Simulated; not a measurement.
Timings for GeSi2NH3: HF and r²SCAN

GeSi2NH3 (SMILES N1=[Si]=[GeH][SiH2]1) has 7 atoms, and is taken here as neutral and with spin multiplicity 1. A run at the r²SCAN-D4/def2-SVP level (97 basis functions) needed 6.6 s, on 1 thread of an Arm Neoverse N1. Every run below took under ten seconds.

Neighbour distances: Ge–Si 2.38 to 2.64 Å, Si–N 1.63 to 1.72 Å, Ge–H 1.64 Å, Si–H 1.47 Å. Single points, computed with an electronic-structure code. Hardware for each run: 1 thread of an Arm Neoverse N1.

Method     Basis                    Energy (hartree)  HOMO–LUMO gap (eV)  Wall time  Notes
r²SCAN-D4  def2-SVP (97 functions)  −2711.94719       2.98                6.6 s      no search from other starts
HF         STO-3G (44 functions)    −2678.37033       –                   0.70 s

No cost ratio is given, since the runs differ in settings.

The r²SCAN-D4/def2-SVP run was launched with:
    dft run input.yaml --threads 1 --pin off --max-ram 2610MiB --events-out events.jsonl --progress --plain --runs-dir runs

Each time is the wall time of a single run on a shared host, where other jobs can slow it. The times of the program are those of a development build of December 2026. Unless noted, its times include a search for a lower state from other starts. The results hold for the settings shown, and need not be converged.
